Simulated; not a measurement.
# Sr3NbO: results and run times by method

The system is a crystal of composition Sr3NbO. A run at the r²SCAN level (10 atoms, 8×8×2 k mesh) finished in 96 s, on 1 thread of an Intel Xeon Platinum 8259CL (Cascade Lake). Every run below took under five minutes.

Cell: 10 atoms, space group P4/nmm, edges of 3.728, 3.728 and 20.686 Å, angles of 90°, 28.74 Å³ per atom. Single points with forces and stress, run with an electronic-structure code. Settings: no spin polarisation. Hardware for each run: 1 thread of an Intel Xeon Platinum 8259CL (Cascade Lake).
- PBE (plane waves to 420 eV with PAW; 6×6×1 mesh): 16 s; no gap, pressure 0.0 GPa, largest force 0.228 eV/Å
- r²SCAN (plane waves to 500 eV with PAW; 8×8×2 mesh): 96 s; no gap, pressure −0.4 GPa, largest force 0.111 eV/Å

No cost ratio is given, since the runs differ in settings.

The r²SCAN run was launched with `dft run input.yaml --threads 1 --pin off --max-ram 2560MiB --backend cpu --events-out ev --progress --plain --runs-dir out`.

Each time is the wall time of a single run on a shared host, where other jobs can slow it. The times of the program are those of a development build of December 2026. The results hold for the settings shown, and need not be converged.
